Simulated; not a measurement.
# Timings for Ba3Ti2O7: PBE, HSE06 and more

The system is a crystal of composition Ba3Ti2O7. A run at the HSE06 level (12 atoms, 4×4×4 k mesh) needed 2.1 min, on one NVIDIA H100 GPU and 2 threads of an AMD EPYC 7R13 (Zen 3).

Cell: 12 atoms, space group Fmm2, edges of 10.998, 4.033 and 10.996 Å, angles of 79.5°, 21.1° and 79.4°, 14.40 Å³ per atom. Single points with forces, stress and bands on a path, computed with an electronic-structure code. Settings: no spin polarisation. Each run used one NVIDIA H100 GPU and 2 threads of an AMD EPYC 7R13 (Zen 3).

| Method | Basis | k mesh | Gap (eV) | Pressure (GPa) | Largest force (eV/Å) | Wall time | Notes |
| --- | --- | --- | --- | --- | --- | --- | --- |
| PBE | PAW, 420 eV | 6×6×6 | 2.41 | 2.6 | 0.235 | 3.6 s |  |
| r²SCAN | PAW, 500 eV | 6×6×6 | 2.77 | 0.0 | 0.004 | 5.6 s |  |
| HSE06 | PAW, 420 eV | 4×4×4 | 3.87 | −1.7 | 0.228 | 2.1 min |  |
| PBE0 | PAW, 420 eV | 4×4×4 | 4.62 | −1.7 | 0.231 | 1.8 min | also fields on a grid |

No ratio to PBE is drawn for r²SCAN, HSE06 or PBE0, since the runs differ in settings.

Starting cell: 12 atoms, space group Fmm2, edges of 11.022, 4.080 and 11.018 Å, angles of 79.4°, 21.3° and 79.3°, 14.75 Å³ per atom. Relaxations of cell and atoms, computed with an electronic-structure code. Settings: a 6×6×6 k mesh; no spin polarisation. Each run used one NVIDIA H100 GPU and 2 threads of an AMD EPYC 7R13 (Zen 3).

| Method | Basis | Relaxed volume (Å³/atom) | Gap (eV) | Wall time |
| --- | --- | --- | --- | --- |
| PBEsol | PAW, 420 eV | 14.02 | 2.21 | 13 s |
| r²SCAN | PAW, 500 eV | 14.40 | 2.77 | 16 s |

No ratio is drawn from the two times, since the runs differ in settings.

Times are wall-clock times, each measured once on a host shared with other jobs, which makes it rough. Other jobs may have used the GPU too. The times of the program are those of a development build of December 2026. Gaps are read on the k mesh, which can miss the band edges. The results hold for the settings shown, and need not be converged.
